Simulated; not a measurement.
# What PBE and CCSD(T) cost for CH4AlOS

CH4AlOS (SMILES [CH2+]S[O][AlH2]) has 8 atoms, and is taken here with a charge of +1 and with spin multiplicity 1. A run at the CCSD(T)/def2-TZVPP level (202 basis functions) took 57 s, on 2 threads of an Arm Neoverse V1. Every run below took under a minute.

Neighbour distances include: S–O 1.53 Å, C–S 1.59 Å, Al–O 1.81 Å, Al–H 1.56 Å. Single points, computed with an electronic-structure code. Settings: def2-TZVPP (202 functions). Hardware for each run: 2 threads of an Arm Neoverse V1.

| Method | Energy (hartree) | Correlation energy (hartree) | HOMO–LUMO gap (eV) | Wall time | Notes |
| --- | --- | --- | --- | --- | --- |
| PBE-D4 | −755.71128 | – | – | 2.3 s |  |
| r²SCAN-D4 | −756.03245 | – | – | 4.5 s |  |
| B3LYP-D4 | −756.19983 | – | – | 2.9 s |  |
| PBE0-D4 | −755.76397 | – | 5.07 | 3.2 s |  |
| ωB97M-V | −756.06494 | – | – | 10 s |  |
| CCSD(T) | −755.02197 | −0.69898 | – | 57 s | 12 frozen orbitals |

On like hardware and at like settings, r²SCAN-D4 took about 1.9 times as long as PBE-D4, ωB97M-V about 4.3 times and CCSD(T) about 24 times.

The CCSD(T) run was launched with `dft run in.yaml --threads 2 --pin off --events-out ev --progress --plain --max-ram 4352MiB`.

Each time is the wall time of a single run on a host shared with other jobs, which makes it rough. The times of the program are those of a development build of December 2026. Unless noted, its times include a search for a lower state from other starts. Results belong to these settings; their convergence is not shown here.
